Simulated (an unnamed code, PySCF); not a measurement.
Timings for C5H6BF3: r²SCAN, CCSD(T) and more

C5H6BF3 (SMILES FB(F)C1C=CC(F)C1) has 15 atoms, and is taken here as neutral and with spin multiplicity 1. A run at the CCSD(T)/def2-SVP level (156 basis functions) finished in 68 s in the unnamed code, on 4 threads of an Arm Neoverse V1.

Neighbour distances include: C–F 1.39 Å, B–F 1.32 to 1.33 Å, C–C 1.34 to 1.55 Å, B–C 1.57 Å. Single points, computed with the unnamed code. Each one ran with 4 threads of an Arm Neoverse V1.

Method   Basis                       Energy (hartree)  Correlation energy (hartree)  Wall time  Notes
MP2      def2-TZVPP (363 functions)  −517.80715        −1.64460                      13 s       9 frozen orbitals
CCSD(T)  def2-SVP (156 functions)    −516.93566        −1.38722                      68 s       9 frozen orbitals

No ratio is drawn from the two times, since the runs differ in settings.

Another geometry was used too. Neighbour distances include: C–F 1.38 Å, B–F 1.32 Å, C–C 1.32 to 1.55 Å, B–C 1.59 Å. TDDFT calculation with polarisability and fields on a grid, run with PySCF 2.14.0 (with in-house routines). Settings: def2-SVPD (237 functions); density fitting; PBE0 (6 singlets and 2 triplets). Result: lowest singlet excitation 6.31 eV, HOMO–LUMO gap 7.20 eV.

Neighbour distances include: C–F 1.38 Å, B–F 1.32 Å, C–C 1.32 to 1.55 Å, B–C 1.59 Å. Single point, run with the unnamed code. Settings: def2-SVP (156 functions); no search from other starts. r²SCAN-D4 took 2.3 s on 4 threads of an Arm Neoverse V1. Result: energy −517.97929 hartree.

The CCSD(T)/def2-SVP run was launched with:
    dft run input.yaml --threads 4 --pin off --max-ram 7830MiB --events-out events.jsonl --progress --plain --runs-dir runs

Times are wall-clock times, each measured once on a host shared with other jobs, which makes it rough. The unnamed code was a development build of December 2026, and later builds may differ in speed. Unless noted, its times include a search for a lower state from other starts. The results hold for the settings shown, and need not be converged.
